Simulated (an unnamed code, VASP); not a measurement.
The cost of calculations on Rb3SbCl6

The system is a crystal of composition Rb3SbCl6. A relaxation of cell and atoms at the r²SCAN+rVV10 level (10 atoms, 4×4×4 k mesh) took 67 s in the unnamed code, on 4 threads of an Arm Neoverse N1.

Starting cell: 10 atoms, space group Fm-3m, edges of 8.005 Å, angles of 60°, 36.27 Å³ per atom. Relaxation of cell and atoms, run with the unnamed code. Settings: plane waves to 500 eV with PAW; a 4×4×4 k mesh; no spin polarisation. r²SCAN+rVV10 took 67 s on 4 threads of an Arm Neoverse N1. Result: relaxed volume 36.10 Å³/atom, gap 3.62 eV.

The cell is the same as at the start above. Single point with forces and stress, run with VASP 6.6.1. Settings: plane waves to 500 eV with PAW (Cl, Rb_sv, Sb); a 4×4×4 k mesh; no spin polarisation; PBEsol. Result: gap 3.22 eV, pressure 0.0 GPa, largest force 0.014 eV/Å.

The r²SCAN+rVV10 run was launched with:
    dft run input.yaml --threads 4 --pin off --max-ram 4608MiB --backend cpu --events-out ev --progress --plain --runs-dir out

Each time is the wall time of a single run on a shared host, where other jobs can slow it. The unnamed code was a development build of December 2026, and later builds may differ in speed. Gaps are read on the k mesh, which can miss the band edges. Results belong to these settings; their convergence is not shown here.
